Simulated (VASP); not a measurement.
# The cost of calculations on TbS2

The system is a crystal of composition TbS2. A run at the r²SCAN+U level (3 atoms, 6×6×4 k mesh) needed 60 min in VASP, with 1 MPI rank on an Intel Xeon.

Cell: 3 atoms, space group C2/m, edges of 3.855, 3.855 and 4.635 Å, angles of 90°, 90° and 63°, 20.46 Å³ per atom. Single points with forces, stress and populations, computed with VASP 6.6.1. Settings: a 6×6×4 k mesh; spin-polarised. Hardware for each run: 1 MPI rank on an Intel Xeon.
- PBE (plane waves to 600 eV with PAW (S, Tb)): 30 min; no gap, pressure 16.4 GPa, largest force 1.328 eV/Å, net moment 6.43 μB
- r²SCAN+U (plane waves to 800 eV with PAW (S, Tb); U = 3 eV on Tb): 60 min; no gap, pressure 16.4 GPa, largest force 1.514 eV/Å, net moment 6.45 μB

No ratio is drawn from the two times, since the runs differ in settings. The forces show that the atoms are well away from equilibrium. The time of r²SCAN+U includes a first step with PBE, which took 32 min.

Each step of the r²SCAN+U run was launched with `mpirun -np 1 vasp_std > vasp.out`.

Each time is the wall time of a single run on a shared host, where other jobs can slow it. Some runs may not have reached the lowest state. The results hold for the settings shown, and need not be converged.
